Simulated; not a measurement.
# How long does PBE0 take for In10As11H28?

In10As11H28 has 49 atoms, and is taken here with a charge of +1 and with spin multiplicity 3, which need not be its ground state. A run at the PBE0-D4/def2-TZVP level (1196 basis functions) finished in 65 s, on one NVIDIA H100 GPU and 11 threads of an AMD EPYC 7R13 (Zen 3). Every run below took under five minutes.

Neighbour distances: In–As 2.64 to 2.82 Å, In–H 1.73 to 1.74 Å, As–H 1.53 Å. Single points, computed with an electronic-structure code. Settings: def2-TZVP (1196 functions); unrestricted; no search from other starts; density fitting; core potential. Each one ran with one NVIDIA H100 GPU and 11 threads of an AMD EPYC 7R13 (Zen 3).
- PBE-D4 (started from an earlier run): 19 s; energy −26509.36594 hartree
- PBE0-D4: 65 s; energy −26510.08645 hartree

No ratio is drawn from the two times, since the runs differ in settings.

The PBE0-D4 run was launched with `dft run in.yaml --threads 11 --pin off --events-out ev --progress --plain --max-ram 120832MiB --backend cuda --devices 0, --max-vram 75GiB`.

Times are wall-clock times, each measured once on a shared host, where other jobs can slow it. The program was a development build of December 2026, and later builds may differ in speed. Results belong to these settings; their convergence is not shown here.
